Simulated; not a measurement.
What PBE and CCSD(T) cost for Ba2Se3

Ba2Se3 has 5 atoms, and is taken here as neutral and with spin multiplicity 1. A run at the CCSD(T)/def2-SVP level (156 basis functions) needed 29 s, on 4 threads of an Arm Neoverse V1, building on an earlier run.

Neighbour distances: Ba–Ba 4.04 Å, Ba–Se 2.92 to 3.12 Å, Se–Se 2.41 Å. Single points, computed with an electronic-structure code. Settings: no search from other starts; core potential; started from an earlier run. Each one ran with 4 threads of an Arm Neoverse V1.

Method     Basis                      Energy (hartree)  Correlation energy (hartree)  HOMO–LUMO gap (eV)  Wall time  Notes
PBE-D4     def2-SVP (156 functions)   −7253.96325       –                             2.31                3.4 s
r²SCAN-D4  def2-TZVP (224 functions)  −7255.92876       –                             2.65                11 s
B3LYP-D4   def2-TZVP (224 functions)  −7256.06342       –                             3.20                10 s
PBE0-D4    def2-SVP (156 functions)   −7254.15311       –                             3.68                4.9 s
ωB97M-V    def2-TZVP (224 functions)  −7255.38853       –                             6.10                27 s
MP2        def2-TZVP (224 functions)  −7251.19428       −1.14323                      –                   7.0 s      27 frozen orbitals
CCSD(T)    def2-SVP (156 functions)   −7250.08296       −0.97597                      –                   29 s       27 frozen orbitals

No ratio to PBE-D4/def2-SVP is drawn for the higher levels, because of different settings or a start from an earlier run.

The CCSD(T)/def2-SVP run was launched with:
    dft run in.yaml --threads 4 --pin off --events-out ev --progress --plain --max-ram 4787MiB

Times are wall-clock times, each measured once on a shared host, where other jobs can slow it. The program was a development build of December 2026, and later builds may differ in speed. The results hold for the settings shown, and need not be converged.
